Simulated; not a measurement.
# What PBE and r²SCAN cost for Sr6Se5

Sr6Se5 has 11 atoms, and is taken here with a charge of +1 and with spin multiplicity 2. A run at the r²SCAN-D4/def2-SVP level (298 basis functions) needed 90 s, on 4 threads of an Arm Neoverse V2, building on an earlier run.

Neighbour distances: Sr–Sr 4.00 to 4.43 Å, Sr–Se 2.77 to 3.09 Å. Single points, run with an electronic-structure code. Settings: def2-SVP (298 functions); unrestricted; no search from other starts; core potential; started from an earlier run. Hardware for each run: 4 threads of an Arm Neoverse V2.
- PBE-D4 (also forces): 26 s; energy −12189.28222 hartree
- r²SCAN-D4: 90 s; energy −12191.16493 hartree

No ratio is drawn from the two times, since the runs differ in settings.

The r²SCAN-D4 run was launched with `dft run in.yaml --threads 4 --pin off --events-out ev --progress --plain --max-ram 6963MiB`.

Times are wall-clock times, each measured once on a host shared with other jobs, which makes it rough. The program was a development build of December 2026, and later builds may differ in speed. Results belong to these settings; their convergence is not shown here.
